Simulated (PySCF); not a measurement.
# GeSi2H7OBr at 2 levels of theory: results, times and hardware

GeSi2H7OBr (SMILES O[SiH2][SiH]([GeH3])Br) has 12 atoms, and is taken here as neutral and with spin multiplicity 1. An NMR calculation at the PBE0/pcSseg-1 level (182 basis functions) needed 36 s in PySCF, on 1 thread of an Arm Neoverse V1. Every run below took under a minute.

Neighbour distances include: Si–Br 2.25 Å, Ge–Si 2.34 Å, Si–Si 2.31 Å, Si–O 1.64 Å. NMR calculations, computed with PySCF 2.14.0 (with in-house routines). Settings: density fitting. Each run used 1 thread of an Arm Neoverse V1.

| Method | Basis | Mean H shielding (ppm) | HOMO–LUMO gap (eV) | Wall time |
| --- | --- | --- | --- | --- |
| HSE06 | 3-21G (93 functions) | 29.38 | 5.84 | 19 s |
| PBE0 | pcSseg-1 (182 functions) | 27.71 | 6.57 | 36 s |

No cost ratio is given, since the runs differ in settings.

Each time is the wall time of a single run on a host shared with other jobs, which makes it rough. Results belong to these settings; their convergence is not shown here.
